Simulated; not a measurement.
What PBE and MP2 cost for C2H4N

C2H4N (SMILES C#N.[CH3]) has 7 atoms, and is taken here as neutral and with spin multiplicity 2. A geometry optimisation at the MP2/def2-TZVPP level (149 basis functions) needed 2.1 min, on 2 threads of an AMD EPYC (Zen 3).

Neighbour distances at the start: C–N 1.17 Å, C–H 1.10 Å. No bond of normal length joins CHN and CH3, which come within 2.32 Å. Geometry optimisations, computed with an electronic-structure code. Settings: unrestricted.

Method     Basis                       Energy (hartree)  Dipole (D)  Wall time  Hardware                                                 Notes
PBE-D4     def2-SVP (62 functions)     −132.98450        3.45        30 s       2 threads, AMD EPYC (Zen 3)
r²SCAN-D4  def2-TZVPP (149 functions)  −133.23665        3.56        16 s       4 threads, Intel Xeon Platinum 8488C (Sapphire Rapids)
HF         6-31G* (53 functions)       −132.43648        3.72        30 s       2 threads, AMD EPYC (Zen 3)
B3LYP-D4   def2-TZVPP (149 functions)  −133.32966        3.58        12 s       4 threads, Intel Xeon Platinum 8488C (Sapphire Rapids)
PBE0-D4    def2-TZVPP (149 functions)  −133.15004        3.60        35 s       4 threads, Intel Xeon at 2.5 GHz (Skylake/Cascade Lake)
B2PLYP     def2-TZVPP (149 functions)  −133.20724        –           1.7 min    4 threads, Intel Xeon at 2.5 GHz (Skylake/Cascade Lake)  3 frozen orbitals

No ratio to PBE-D4/def2-SVP is drawn for the higher levels, since the runs differ in hardware and settings.

Neighbour distances at the start: C–N 1.15 Å, C–H 1.07 to 1.08 Å. No bond of normal length joins CHN and CH3, which come within 2.43 Å. Geometry optimisation, run with an electronic-structure code. Settings: def2-TZVPP (149 functions); unrestricted. MP2 (3 frozen orbitals) took 2.1 min on 2 threads of an AMD EPYC (Zen 3). Result: energy −132.99480 hartree, correlation energy −0.50530 hartree.

The MP2/def2-TZVPP run was launched with:
    dft run input.yaml --threads 2 --pin off --max-ram 5120MiB --backend cpu --events-out ev --progress --plain --runs-dir out

Times are wall-clock times, each measured once on a host shared with other jobs, which makes it rough. The program was a development build of December 2026, and later builds may differ in speed. Unless noted, its times include a search for a lower state from other starts. Results belong to these settings; their convergence is not shown here.
